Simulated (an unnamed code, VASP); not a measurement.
What PBE and r²SCAN cost for SnTeS4

The system is a crystal of composition SnTeS4. A relaxation of cell and atoms at the r²SCAN+rVV10 level (6 atoms, 6×6×4 k mesh) took 34 min in VASP, with 1 MPI rank on an AMD EPYC (Zen 5).

Starting cell: 6 atoms, space group P4/mmm, edges of 4.695, 4.695 and 6.027 Å, angles of 90°, 22.14 Å³ per atom. Relaxation of cell and atoms, computed with VASP 6.6.1. Settings: plane waves to 600 eV with PAW (S, Sn_d, Te); a 6×6×4 k mesh; no spin polarisation. r²SCAN+rVV10 took 34 min with 1 MPI rank on an AMD EPYC (Zen 5). Result: relaxed volume 22.45 Å³/atom, no gap.

The time of r²SCAN+rVV10 includes a first step with PBE, which took 66 s.

Starting cell: 6 atoms, space group P4/mmm, edges of 5.676, 5.676 and 5.001 Å, angles of 90°, 26.85 Å³ per atom. Relaxation of cell and atoms, computed with the unnamed code. Settings: plane waves to 420 eV with PAW; a 2×2×3 k mesh; no spin polarisation; PBE. Result: relaxed volume 27.25 Å³/atom, gap 0.22 eV.

Each step of the r²SCAN+rVV10 run was launched with:
    mpirun -np 1 vasp_std > vasp.out

Times are wall-clock times, each measured once on a shared host, where other jobs can slow it. Gaps are read on the k mesh, which can miss the band edges. Results belong to these settings; their convergence is not shown here.
